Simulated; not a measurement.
# SrSnSe2 at 3 levels of theory: results, times and hardware

The system is a crystal of composition SrSnSe2. A run at the HSE06 level (4 atoms, 4×4×4 k mesh) finished in 70 s, on 2 threads of an Intel Xeon 6975P-C (Granite Rapids). Every run below took under five minutes.

Cell: 4 atoms, space group P4/mmm, edges of 4.351, 4.351 and 6.177 Å, angles of 90°, 29.24 Å³ per atom. Single points with forces, stress and bands on a path, computed with an electronic-structure code. Settings: no spin polarisation. Each one ran with 2 threads of an Intel Xeon 6975P-C (Granite Rapids).

| Method | Basis | k mesh | Gap (eV) | Pressure (GPa) | Wall time | Notes |
| --- | --- | --- | --- | --- | --- | --- |
| PBE | PAW, 420 eV | 6×6×4 | 0.10 | 0.7 | 3.7 s |  |
| r²SCAN | PAW, 500 eV | 6×6×4 | 0.22 | 0.0 | 5.0 s | also fields on a grid |
| HSE06 | PAW, 420 eV | 4×4×4 | 0.39 | 0.0 | 70 s |  |

No ratio to PBE is drawn for r²SCAN or HSE06, since the runs differ in settings.

Starting cell: 4 atoms, space group P4/mmm, edges of 4.372, 4.372 and 6.208 Å, angles of 90°, 29.67 Å³ per atom. Relaxation of cell and atoms, run with an electronic-structure code. Settings: plane waves to 500 eV with PAW; a 6×6×4 k mesh; no spin polarisation. r²SCAN took 14 s on 2 threads of an Intel Xeon 6975P-C (Granite Rapids). Result: relaxed volume 29.24 Å³/atom, gap 0.22 eV.

The HSE06 run was launched with `dft run input.yaml --threads 2 --pin off --max-ram 2211MiB --backend cpu --events-out ev --progress --plain --runs-dir out`.

Each time is the wall time of a single run on a host shared with other jobs, which makes it rough. The program was a development build of December 2026, and later builds may differ in speed. Gaps are read on the k mesh, which can miss the band edges. The results hold for the settings shown, and need not be converged.
